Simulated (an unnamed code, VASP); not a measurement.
# MoAl2As4: results and run times by method

The system is a crystal of composition MoAl2As4. A relaxation of cell and atoms at the r²SCAN+rVV10 level (7 atoms, 6×6×6 k mesh) finished in 54 s in the unnamed code, on 4 threads of an Arm Neoverse V1.

Starting cell: 7 atoms, space group I4/mmm, edges of 7.125 Å, angles of 139.9°, 139.9° and 58.1°, 21.29 Å³ per atom. Relaxation of cell and atoms, computed with the unnamed code. Settings: plane waves to 500 eV with PAW; a 6×6×6 k mesh; no spin polarisation. r²SCAN+rVV10 took 54 s on 4 threads of an Arm Neoverse V1. Result: relaxed volume 21.46 Å³/atom, no gap.

The cell is the same as at the start above. Single point with forces, stress and fields on a grid, run with VASP 6.6.1. Settings: plane waves to 500 eV with PAW (Al, As, Mo_sv); a 6×6×6 k mesh; no spin polarisation; PBEsol with 1 MPI rank on an Intel Xeon. Result: no gap, pressure 0.2 GPa, largest force 0.008 eV/Å.

The r²SCAN+rVV10 run was launched with `dft run input.yaml --threads 4 --pin off --max-ram 4608MiB --backend cpu --events-out ev --progress --plain --runs-dir out`.

Times are wall-clock times, each measured once on a host shared with other jobs, which makes it rough. The times of the unnamed code are those of a development build of December 2026. The results hold for the settings shown, and need not be converged.
